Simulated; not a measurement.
# How long does HSE06 take for Zn27Se27O?

The system is a supercell of composition Zn27Se27O with a charge of −2 per cell. A run at the HSE06 level (55 atoms, 1×1×1 shifted k mesh) took 31 s, on one NVIDIA H100 GPU and 2 threads of an AMD EPYC 7R13 (Zen 3). Every run below took under a minute.

Cell: 55 atoms, edges of 12.017 Å, angles of 60°, 22.31 Å³ per atom. Single points with forces, run with an electronic-structure code. Settings: no spin polarisation. Hardware for each run: one NVIDIA H100 GPU and 2 threads of an AMD EPYC 7R13 (Zen 3).

| Method | Basis | k mesh | Gap (eV) | Largest force (eV/Å) | Wall time |
| --- | --- | --- | --- | --- | --- |
| PBE | PAW (an earlier set), 420 eV | 2×2×2 shifted | 1.77 | 0.184 | 3.7 s |
| r²SCAN | PAW (an earlier set), 500 eV | 1×1×1 shifted | 2.30 | 0.286 | 3.0 s |
| HSE06 | PAW (an earlier set), 420 eV | 1×1×1 shifted | 3.00 | 0.289 | 31 s |

No ratio to PBE is drawn for r²SCAN or HSE06, since the runs differ in settings.

Times are wall-clock times, each measured once on a shared host, where other jobs can slow it. Other jobs may have used the GPU too. The program was a development build of December 2026, and later builds may differ in speed. Gaps lie between the cell's highest filled and lowest empty level on the k mesh. Results belong to these settings; their convergence is not shown here.
